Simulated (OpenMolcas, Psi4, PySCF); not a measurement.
# What PBE cost for H2SO3

H2SO3 (SMILES O=[SH](=O)O) has 6 atoms, and is taken here as neutral and with spin multiplicity 1.

Neighbour distances: S–O 1.41 to 1.60 Å, S–H 1.39 Å, O–H 0.96 Å. Single points, computed with OpenMolcas 26.06. Settings: def2-SVP (70 functions). Each one ran with 1 thread of an Arm Neoverse V2.

| Method | Energy (hartree) | HOMO–LUMO gap (eV) | Dipole (D) | Wall time | Notes |
| --- | --- | --- | --- | --- | --- |
| PBE | −624.28117 | 7.28 | 2.93 | 19 s | also forces |
| HF | −622.86358 | 17.62 | 3.62 | 4.2 s | also forces |
| B3LYP | −624.68011 | 9.25 | 3.09 | 18 s | also forces |
| PBE0 | −624.30204 | 9.99 | 3.14 | 17 s | also forces |
| B2PLYP | −624.33667 | – | – | 14 s | 8 frozen orbitals |

On like hardware and at like settings, PBE0 took about 0.90 times as long as PBE. A ratio under one can come from fewer iterations or a quieter host. No ratio to PBE is drawn for B2PLYP, since the runs differ in settings.

Another geometry was used too. Neighbour distances: S–O 1.44 to 1.62 Å, S–H 1.37 Å, O–H 0.97 Å. NMR calculations, run with PySCF 2.14.0 (with in-house routines). Settings: pcSseg-2 (179 functions); density fitting. Hardware for each run: 1 thread of an Arm Neoverse N1.

| Method | Mean H shielding (ppm) | HOMO–LUMO gap (eV) |
| --- | --- | --- |
| PBE | 22.94 | 7.21 |
| PBE0 | 23.32 | 9.76 |

Another geometry was used too. Neighbour distances: S–O 1.45 to 1.63 Å, S–H 1.37 Å, O–H 0.97 Å. Single point, run with Psi4 1.11. Settings: cc-pVTZ (152 functions); density fitting; density fitting for correlation; MP2 (8 frozen orbitals). Result: energy −624.23819 hartree, correlation energy −0.91341 hartree.

The MP2/cc-pVTZ run was launched with `python h2o3s.py`.

Times are wall-clock times, each measured once on a host shared with other jobs, which makes it rough. Results belong to these settings; their convergence is not shown here.
